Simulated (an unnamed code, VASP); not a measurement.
# What r²SCAN cost for YAlSe3

The system is a crystal of composition YAlSe3. A relaxation of cell and atoms at the r²SCAN+rVV10 level (10 atoms, 4×4×4 k mesh) finished in 1.9 h in VASP, with 1 MPI rank on an Intel Xeon.

Starting cell: 10 atoms, space group R3c, edges of 7.053 Å, angles of 58°, 23.69 Å³ per atom. Relaxation of cell and atoms, computed with VASP 6.6.1. Settings: plane waves to 550 eV with PAW (Al, Se, Y_sv); a 4×4×4 k mesh; no spin polarisation. r²SCAN+rVV10 took 1.9 h with 1 MPI rank on an Intel Xeon. Result: relaxed volume 24.06 Å³/atom, gap 1.98 eV.

The time of r²SCAN+rVV10 includes a first relaxation with PBE, which took 14 min.

Starting cell: 10 atoms, space group R3c, edges of 7.156 Å, angles of 58.7°, 25.16 Å³ per atom. Relaxation of cell and atoms, computed with the unnamed code. Settings: plane waves to 420 eV with PAW; a 4×4×4 k mesh; no spin polarisation; PBEsol. Result: relaxed volume 23.69 Å³/atom, gap 1.64 eV.

Each step of the r²SCAN+rVV10 run was launched with `mpirun -np 1 vasp_std > vasp.out`.

Each time is the wall time of a single run on a host shared with other jobs, which makes it rough. Gaps are read on the k mesh, which can miss the band edges. The results hold for the settings shown, and need not be converged.
